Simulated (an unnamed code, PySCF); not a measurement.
# C3H12N2Si at 4 levels of theory: results, times and hardware

C3H12N2Si (SMILES CC(C)[SiH](N)N) has 18 atoms, and is taken here as neutral and with spin multiplicity 1. A run at the CCSD(T)/def2-SVP level (148 basis functions) needed 26 s in the unnamed code, on 4 threads of an Arm Neoverse V1.

Neighbour distances include: Si–N 1.73 to 1.74 Å, Si–C 1.90 Å, C–C 1.53 to 1.54 Å, Si–H 1.50 Å. Single points, run with the unnamed code. Each run used 4 threads of an Arm Neoverse V1.

| Method | Basis | Energy (hartree) | Correlation energy (hartree) | Wall time | Notes |
| --- | --- | --- | --- | --- | --- |
| MP2 | def2-TZVPP (365 functions) | −519.69181 | −1.09131 | 9.0 s | 10 frozen orbitals |
| CCSD(T) | def2-SVP (148 functions) | −519.21008 | −0.98168 | 26 s | 10 frozen orbitals |

No ratio is drawn from the two times, since the runs differ in settings.

Another geometry was used too. Neighbour distances include: Si–N 1.73 Å, Si–C 1.92 Å, C–C 1.53 Å, Si–H 1.47 Å. NMR calculation, run with PySCF 2.14.0 (with in-house routines). Settings: pcSseg-1 (169 functions); density fitting; PBE0. Result: mean C shielding 168.1 ppm, mean H shielding 30.69 ppm, HOMO–LUMO gap 8.09 eV.

Neighbour distances include: Si–N 1.73 Å, Si–C 1.92 Å, C–C 1.53 Å, Si–H 1.47 Å. Single point, run with the unnamed code. Settings: def2-SVP (148 functions); no search from other starts. r²SCAN-D4 took 2.0 s on 4 threads of an Arm Neoverse V1. Result: energy −520.17400 hartree.

The CCSD(T)/def2-SVP run was launched with `dft run input.yaml --threads 4 --pin off --max-ram 7830MiB --events-out events.jsonl --progress --plain --runs-dir runs`.

Times are wall-clock times, each measured once on a shared host, where other jobs can slow it. The unnamed code was a development build of December 2026, and later builds may differ in speed. Unless noted, its times include a search for a lower state from other starts. The results hold for the settings shown, and need not be converged.
